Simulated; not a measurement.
# How long does PBE0 take for Sr6S6?

Sr6S6 has 12 atoms, and is taken here as neutral and with spin multiplicity 1. A run at the PBE0-D4/def2-TZVPD level (474 basis functions) finished in 1.8 min, on 4 threads of an Intel Xeon at 2.5 GHz. Every run below took under five minutes.

Neighbour distances: Sr–Sr 3.81 to 4.58 Å, Sr–S 2.62 to 2.94 Å. Single points, run with an electronic-structure code. Settings: def2-TZVPD (474 functions); no search from other starts; core potential. Hardware for each run: 4 threads of an Intel Xeon at 2.5 GHz.
- PBE-D4 (started from an earlier run): 43 s; energy −2573.15622 hartree, HOMO–LUMO gap 0.46 eV
- revPBE-D4 (started from an earlier run): 51 s; energy −2573.90202 hartree, HOMO–LUMO gap 0.55 eV
- PBE0-D4: 1.8 min; energy −2573.30917 hartree, HOMO–LUMO gap 1.91 eV

No ratio to PBE-D4 is drawn for PBE0-D4, since the runs differ in settings.

The PBE0-D4 run was launched with `dft run in.yaml --threads 4 --pin off --events-out ev --progress --plain --max-ram 6963MiB`.

Times are wall-clock times, each measured once on a host shared with other jobs, which makes it rough. The program was a development build of December 2026, and later builds may differ in speed. The results hold for the settings shown, and need not be converged.
